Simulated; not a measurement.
# Timings for C2H11PSi3: HF and r²SCAN

C2H11PSi3 (SMILES CC1[SiH2]P([SiH3])[SiH2]1) has 17 atoms, and is taken here as neutral and with spin multiplicity 1. A run at the r²SCAN-D4/def2-SVP level (155 basis functions) took 2.4 s, on 4 threads of an Arm Neoverse V1.

Neighbour distances include: Si–P 2.22 to 2.25 Å, Si–C 1.93 Å, C–C 1.53 Å, Si–H 1.46 to 1.47 Å. Single points, computed with an electronic-structure code. Hardware for each run: 4 threads of an Arm Neoverse V1.

| Method | Basis | Energy (hartree) | Wall time | Notes |
| --- | --- | --- | --- | --- |
| r²SCAN-D4 | def2-SVP (155 functions) | −1292.08488 | 2.4 s | no search from other starts |
| HF | STO-3G (57 functions) | −1274.99852 | 0.24 s |  |

No ratio is drawn from the two times, since the runs differ in settings.

The r²SCAN-D4/def2-SVP run was launched with `dft run input.yaml --threads 4 --pin off --max-ram 7830MiB --events-out events.jsonl --progress --plain --runs-dir runs`.

Each time is the wall time of a single run on a shared host, where other jobs can slow it. The times of the program are those of a development build of December 2026. Unless noted, its times include a search for a lower state from other starts. The results hold for the settings shown, and need not be converged.
